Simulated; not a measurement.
# What BLYP and CCSD(T) cost for C3H10AlN

C3H10AlN (SMILES C[CH2][AlH][CH2]N) has 15 atoms, and is taken here as neutral and with spin multiplicity 1. A run at the CCSD(T)/def2-TZVPP level (306 basis functions) took 16 min, on 4 threads of an Arm Neoverse V1.

Neighbour distances include: Al–C 1.96 to 1.97 Å, C–N 1.46 Å, C–C 1.53 Å, Al–H 1.60 Å. Single points, run with an electronic-structure code. Each one ran with 4 threads of an Arm Neoverse V1.

| Method | Basis | Energy (hartree) | Correlation energy (hartree) | HOMO–LUMO gap (eV) | Dipole (D) | Wall time | Notes |
| --- | --- | --- | --- | --- | --- | --- | --- |
| BLYP-D4 | def2-TZVPP (306 functions) | −417.50255 | – | 3.53 | – | 3.0 s |  |
| revPBE-D4 | def2-TZVPP (306 functions) | −417.49555 | – | 3.60 | – | 2.8 s |  |
| B97M-V | def2-TZVPP (306 functions) | −417.51153 | – | 4.11 | – | 12 s |  |
| r²SCAN-D4 | def2-TZVPP (306 functions) | −417.43855 | – | 4.15 | 1.17 | 7.0 s | also forces |
| HSE06-D4 | def2-TZVPP (306 functions) | −417.23525 | – | 4.96 | – | 4.3 s |  |
| PBE0-D4 | def2-TZVPP (306 functions) | −417.25274 | – | 5.73 | – | 3.9 s |  |
| r²SCAN0-D4 | def2-TZVPP (306 functions) | −417.41925 | – | 6.12 | – | 7.0 s |  |
| PBE-QIDH | def2-TZVPP (306 functions) | −417.13272 | – | – | – | 8.0 s | 9 frozen orbitals |
| MP2 | def2-QZVPP (598 functions) | −416.74434 | −0.88356 | – | – | 44 s | 9 frozen orbitals |
| RPA@PBE | def2-TZVPP (306 functions) | −417.20841 | −1.41375 | – | – | 9.0 s | 9 frozen orbitals |
| CCSD(T) | def2-TZVPP (306 functions) | −416.76345 | −0.91841 | – | – | 16 min | 9 frozen orbitals |

At the same numerical settings on the same kind of machine, PBE-QIDH/def2-TZVPP took about 2.7 times as long as BLYP-D4/def2-TZVPP, RPA@PBE/def2-TZVPP about 3.0 times and CCSD(T)/def2-TZVPP about 330 times. No ratio to BLYP-D4/def2-TZVPP is drawn for r²SCAN-D4/def2-TZVPP or MP2/def2-QZVPP, since the runs differ in settings.

Each time is the wall time of a single run on a host shared with other jobs, which makes it rough. The program was a development build of December 2026, and later builds may differ in speed. Unless noted, its times include a search for a lower state from other starts. Results belong to these settings; their convergence is not shown here.
